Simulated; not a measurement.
# CH4GaInSi: results and run times by method

CH4GaInSi has 8 atoms, and is taken here as neutral and with spin multiplicity 1. A run at the r²SCAN-D4/def2-SVP level (110 basis functions) needed 1.6 s, on 2 threads of an Intel Xeon Platinum 8375C (Ice Lake). Every run below took under ten seconds.

Neighbour distances include: In–C 2.34 Å, Ga–Si 2.43 Å, Ga–C 2.11 Å, Si–H 1.53 to 1.54 Å. Single points, computed with an electronic-structure code. Hardware for each run: 2 threads of an Intel Xeon Platinum 8375C (Ice Lake).
- r²SCAN-D4 (def2-SVP, 110 functions; no search from other starts; core potential): 1.6 s; energy −2444.57744 hartree, HOMO–LUMO gap 2.26 eV
- HF (STO-3G, 63 functions): 2.3 s; energy −7908.90640 hartree

No ratio is drawn from the two times, since the runs differ in settings.

The r²SCAN-D4/def2-SVP run was launched with `dft run input.yaml --threads 2 --pin off --max-ram 4350MiB --events-out events.jsonl --progress --plain --runs-dir runs`.

Each time is the wall time of a single run on a shared host, where other jobs can slow it. The program was a development build of December 2026, and later builds may differ in speed. Unless noted, its times include a search for a lower state from other starts. Results belong to these settings; their convergence is not shown here.
